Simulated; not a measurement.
# Timings for GeSi2H6: HF and r²SCAN

GeSi2H6 has 9 atoms, and is taken here with a charge of +1 and with spin multiplicity 2. A run at the r²SCAN-D4/def2-SVP level (98 basis functions) took 4.2 s, on 2 threads of an Arm Neoverse V2. Every run below took under ten seconds.

Neighbour distances: Ge–Si 2.54 Å, Si–Si 2.45 Å, Ge–H 1.62 Å, Si–H 1.46 to 1.48 Å. Single points, computed with an electronic-structure code. Settings: unrestricted. Hardware for each run: 2 threads of an Arm Neoverse V2.
- r²SCAN-D4 (def2-SVP, 98 functions; no search from other starts): 4.2 s; energy −2658.73278 hartree
- HF (STO-3G, 42 functions): 0.44 s; energy −2626.20630 hartree

No cost ratio is given, since the runs differ in settings.

The r²SCAN-D4/def2-SVP run was launched with `dft run input.yaml --threads 2 --pin off --max-ram 4350MiB --events-out events.jsonl --progress --plain --runs-dir runs`.

Times are wall-clock times, each measured once on a shared host, where other jobs can slow it. The program was a development build of December 2026, and later builds may differ in speed. Unless noted, its times include a search for a lower state from other starts. Results belong to these settings; their convergence is not shown here.
